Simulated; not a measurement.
# The cost of calculations on C2H6NOSb

C2H6NOSb (SMILES C=NC[O][SbH2]) has 11 atoms, and is taken here as neutral and with spin multiplicity 1. A run at the CCSD(T)/def2-TZVPP level (258 basis functions) took 4.2 min, on 4 threads of an Arm Neoverse V2. Every run below took under five minutes.

Neighbour distances include: Sb–O 1.98 Å, C–O 1.40 Å, C–N 1.26 to 1.44 Å, Sb–H 1.71 to 1.72 Å. Single points, computed with an electronic-structure code. Settings: core potential. Hardware for each run: 4 threads of an Arm Neoverse V2.

| Method | Basis | Energy (hartree) | Correlation energy (hartree) | HOMO–LUMO gap (eV) | Dipole (D) | Wall time | Notes |
| --- | --- | --- | --- | --- | --- | --- | --- |
| PBE-D4 | def2-TZVPP (258 functions) | −449.84506 | – | 3.79 | 1.72 | 2.3 s | also forces |
| r²SCAN-D4 | def2-TZVPP (258 functions) | −450.07014 | – | 4.33 | 1.76 | 4.3 s | also forces |
| B3LYP-D4 | def2-TZVPP (258 functions) | −450.19404 | – | 5.62 | 1.89 | 4.1 s | also forces |
| PBE0-D4 | def2-TZVPP (258 functions) | −449.86085 | – | 6.08 | – | 2.6 s |  |
| ωB97X-V | def2-TZVPP (258 functions) | −450.00525 | – | 10.46 | – | 7.0 s |  |
| B2PLYP | def2-TZVPP (258 functions) | −449.71709 | – | – | – | 5.5 s | 8 frozen orbitals |
| MP2 | def2-QZVPP (490 functions) | −449.26646 | −1.41637 | – | – | 20 s | 8 frozen orbitals |
| CCSD(T) | def2-TZVPP (258 functions) | −449.02748 | −1.19001 | – | – | 4.2 min | 8 frozen orbitals |

At the same numerical settings on the same kind of machine, r²SCAN-D4/def2-TZVPP took about 1.9 times as long as PBE-D4/def2-TZVPP, and B3LYP-D4/def2-TZVPP about 1.8 times. No ratio to PBE-D4/def2-TZVPP is drawn for the other higher levels, since the runs differ in settings.

The CCSD(T)/def2-TZVPP run was launched with `dft run in.yaml --threads 4 --pin off --events-out ev --progress --plain --max-ram 10444MiB`.

Times are wall-clock times, each measured once on a shared host, where other jobs can slow it. The program was a development build of December 2026, and later builds may differ in speed. Unless noted, its times include a search for a lower state from other starts. The results hold for the settings shown, and need not be converged.
